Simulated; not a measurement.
# CH5ClMoN2O: results and run times by method

CH5ClMoN2O has 11 atoms, and is taken here as neutral and with spin multiplicity 1. A run at the CCSD(T)/def2-SVP level (130 basis functions) needed 45 s, on 2 threads of an Arm Neoverse V2.

Neighbour distances include: Mo–Cl 2.31 Å, Mo–O 1.91 Å, Mo–N 1.91 to 2.39 Å, Mo–C 1.72 Å. Single points, computed with an electronic-structure code. Settings: core potential. Each one ran with 2 threads of an Arm Neoverse V2.
- MP2 (def2-TZVPP, 292 functions; 9 frozen orbitals): 13 s; energy −753.27743 hartree, correlation energy −1.63466 hartree
- CCSD(T) (def2-SVP, 130 functions; 9 frozen orbitals): 45 s; energy −752.45938 hartree, correlation energy −1.27771 hartree

No ratio is drawn from the two times, since the runs differ in settings.

Another geometry was used too. Neighbour distances include: Mo–Cl 2.25 Å, Mo–O 1.88 Å, Mo–N 1.92 to 2.21 Å, Mo–C 1.83 Å. Single point, computed with an electronic-structure code. Settings: def2-SVP (130 functions); no search from other starts; core potential. r²SCAN-D4 took 2.7 s on 2 threads of an Arm Neoverse V2. Result: energy −753.83051 hartree, HOMO–LUMO gap 3.10 eV.

The CCSD(T)/def2-SVP run was launched with `dft run input.yaml --threads 2 --pin off --max-ram 6090MiB --events-out events.jsonl --progress --plain --runs-dir runs`.

Times are wall-clock times, each measured once on a shared host, where other jobs can slow it. The times of the program are those of a development build of December 2026. Unless noted, its times include a search for a lower state from other starts. The results hold for the settings shown, and need not be converged.
